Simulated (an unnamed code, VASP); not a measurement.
# YScO3 at 6 levels of theory: results, times and hardware

The system is a crystal of composition YScO3. A run at the HSE06 level (5 atoms, 4×4×4 k mesh) needed 10 s in the unnamed code, on 4 threads of an Arm Neoverse V2.

Cell: 5 atoms, space group Pm-3m, edges of 3.985 Å, angles of 90°, 12.65 Å³ per atom. Single points with forces and stress, run with the unnamed code. Settings: no spin polarisation.

| Method | Basis | k mesh | Gap (eV) | Pressure (GPa) | Wall time | Hardware | Notes |
| --- | --- | --- | --- | --- | --- | --- | --- |
| PBE | PAW, 420 eV | 6×6×6 | 2.39 | 3.3 | 1.5 s | 2 threads, Arm Neoverse V1 | also bands on a path |
| PBEsol | PAW, 420 eV | 4×4×4 | 2.34 | −2.2 | 0.49 s | 4 threads, Arm Neoverse V2 |  |
| r²SCAN | PAW, 500 eV | 6×6×6 | 2.87 | 0.0 | 3.0 s | 2 threads, Arm Neoverse V1 |  |
| HF | PAW, 420 eV | 4×4×4 | 11.76 | 3.8 | 62 s | 1 × NVIDIA H100 + 2 threads, AMD EPYC 7R13 (Zen 3) | also bands on a path |
| HSE06 | PAW, 420 eV | 4×4×4 | 3.76 | −0.9 | 10 s | 4 threads, Arm Neoverse V2 |  |
| PBE0 | PAW, 420 eV | 4×4×4 | 4.49 | −1.0 | 36 s | 1 × NVIDIA H100 + 2 threads, AMD EPYC 7R13 (Zen 3) | also bands on a path |

No ratio to PBE is drawn for r²SCAN, HSE06 or PBE0, since the runs differ in hardware or settings. From PBEsol to HSE06 the gap goes from 2.34 to 3.76 eV.

Starting cell: 5 atoms, space group Pm-3m, edges of 4.267 Å, angles of 90°, 15.54 Å³ per atom. Relaxation of cell and atoms, run with VASP 6.6.1. Settings: plane waves to 660 eV with PAW (O, Sc_sv, Y_sv); a 6×6×6 k mesh; no spin polarisation. r²SCAN result: relaxed volume 15.22 Å³/atom, gap 0.66 eV.

r²SCAN includes a first relaxation with PBE.

The HSE06 run was launched with `dft run input.yaml --threads 4 --pin off --max-ram 4608MiB --backend cpu --events-out ev --progress --plain --runs-dir out`.

Each time is the wall time of a single run on a shared host, where other jobs can slow it. Other jobs may have used the GPU too. The times of the unnamed code are those of a development build of December 2026. Gaps are read on the k mesh, which can miss the band edges. Results belong to these settings; their convergence is not shown here.
